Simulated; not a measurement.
# How long does CCSDT(Q) take for GeH5O?

GeH5O has 7 atoms, and is taken here as neutral and with spin multiplicity 2. A run at the CCSDT(Q)/cc-pVDZ level (66 basis functions) took 7.5 s, on one NVIDIA H100 GPU and 2 threads of an AMD EPYC 7R13 (Zen 3).

Neighbour distances: Ge–H 1.54 Å, O–H 0.96 Å. No bond of normal length joins HO, H and GeH3, which come within 1.27 Å. The geometry need not be a minimum. Single points, computed with an electronic-structure code. Settings: cc-pVDZ (66 functions).

| Method | Energy (hartree) | Correlation energy (hartree) | Dipole (D) | Wall time | Hardware | Notes |
| --- | --- | --- | --- | --- | --- | --- |
| LDA | −2151.34404 | – | – | 1.3 s | 1 thread, AMD EPYC 7R13 (Zen 3) | unrestricted |
| PBE | −2154.69819 | – | – | 2.8 s | 1 thread, AMD EPYC 7R13 (Zen 3) | unrestricted |
| r²SCAN | −2155.05300 | – | 2.11 | 7.0 s | 1 thread, AMD EPYC 7R13 (Zen 3) | unrestricted; also forces |
| HF | −2153.00616 | – | – | 1.1 s | 1 thread, AMD EPYC 7R13 (Zen 3) | unrestricted |
| B3LYP | −2155.15442 | – | – | 2.1 s | 1 thread, AMD EPYC 7R13 (Zen 3) | unrestricted |
| PBE0 | −2154.75445 | – | 2.16 | 2.4 s | 1 thread, AMD EPYC 7R13 (Zen 3) | unrestricted; also forces |
| ωB97M-V | −2154.93452 | – | 2.16 | 8.0 s | 1 thread, AMD EPYC 7R13 (Zen 3) | unrestricted; also forces |
| B2PLYP | −2154.60333 | – | – | 3.2 s | 1 thread, AMD EPYC 7R13 (Zen 3) | 15 frozen orbitals; unrestricted |
| RPA@PBE | −2153.50787 | −0.53959 | – | 4.9 s | 1 thread, AMD EPYC 7R13 (Zen 3) | 15 frozen orbitals; unrestricted |
| MRCISD+Q(3,3) | −2153.34763 | – | – | 2.9 s | 1 × NVIDIA H100 + 2 threads, AMD EPYC 7R13 (Zen 3) | frozen core; restricted open-shell |
| CCSD(T) | −2153.35135 | −0.34519 | – | 12 s | 1 thread, AMD EPYC 7R13 (Zen 3) | 15 frozen orbitals; unrestricted; also forces |
| CCSDT(Q) | −2153.35317 | −0.34700 | – | 7.5 s | 1 × NVIDIA H100 + 2 threads, AMD EPYC 7R13 (Zen 3) | 15 frozen orbitals; unrestricted |

No ratio to PBE is drawn for the higher levels, because of different hardware or settings or searches for a lower state. CCSDT(Q) lies 1.82 millihartree below CCSD(T).

Neighbour distances: Ge–H 1.54 Å, O–H 0.96 Å. No bond of normal length joins HO, H and GeH3, which come within 1.27 Å. The geometry need not be a minimum. Single points, run with an electronic-structure code. Settings: cc-pVDZ (66 functions). Each run used 1 thread of an AMD EPYC 9R45 (Zen 5).

| Method | Energy (hartree) | Correlation energy (hartree) | Wall time | Notes |
| --- | --- | --- | --- | --- |
| PBE | −2154.69780 | – | 1.4 s | unrestricted |
| MP2 | −2153.31031 | −0.31597 | 1.9 s | 15 frozen orbitals; restricted open-shell |

No cost ratio is given, since the runs differ in settings.

The CCSDT(Q) run was launched with `dft run in.yaml --threads 2 --pin off --events-out ev --progress --plain --max-ram 24576MiB --backend cuda --devices 0, --max-vram 18GiB`.

Each time is the wall time of a single run on a shared host, where other jobs can slow it. Other jobs may have used the GPU too. The program was a development build of December 2026, and later builds may differ in speed. Unless noted, its times include a search for a lower state from other starts. The results hold for the settings shown, and need not be converged.
